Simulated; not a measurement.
# How long does CCSD(T) take for C2H8GeO?

C2H8GeO (SMILES C[CH2][GeH2][OH]) has 12 atoms, and is taken here as neutral and with spin multiplicity 1. A run at the CCSD(T)/def2-SVP level (114 basis functions) needed 27 s, on 2 threads of an AMD EPYC 7R43 (Zen 3). Every run below took under a minute.

Neighbour distances include: Ge–O 1.80 Å, Ge–C 1.97 Å, C–C 1.53 Å, Ge–H 1.54 to 1.55 Å. Single points, computed with an electronic-structure code. Each one ran with 2 threads of an AMD EPYC 7R43 (Zen 3).

| Method | Basis | Energy (hartree) | Correlation energy (hartree) | HOMO–LUMO gap (eV) | Dipole (D) | Wall time | Notes |
| --- | --- | --- | --- | --- | --- | --- | --- |
| PBE0 | def2-TZVPD (240 functions) | −2232.89400 | – | 7.80 | 1.94 | 12 s | also forces |
| MP2 | def2-TZVPP (253 functions) | −2231.57443 | −0.86421 | – | – | 13 s | 12 frozen orbitals |
| CCSD(T) | def2-SVP (114 functions) | −2231.03662 | −0.77682 | – | – | 27 s | 12 frozen orbitals |

No ratio to PBE0/def2-TZVPD is drawn for MP2/def2-TZVPP or CCSD(T)/def2-SVP, since the runs differ in settings.

Another geometry was used too. Neighbour distances include: Ge–O 1.75 Å, Ge–C 1.99 Å, C–C 1.52 Å, Ge–H 1.50 to 1.52 Å. Single point, computed with an electronic-structure code. Settings: def2-SVP (114 functions); no search from other starts. r²SCAN-D4 took 3.6 s on 2 threads of an AMD EPYC 7R43 (Zen 3). Result: energy −2232.79165 hartree.

The CCSD(T)/def2-SVP run was launched with `dft run input.yaml --threads 2 --pin off --max-ram 4350MiB --events-out events.jsonl --progress --plain --runs-dir runs`.

Times are wall-clock times, each measured once on a host shared with other jobs, which makes it rough. The program was a development build of December 2026, and later builds may differ in speed. Unless noted, its times include a search for a lower state from other starts. Results belong to these settings; their convergence is not shown here.
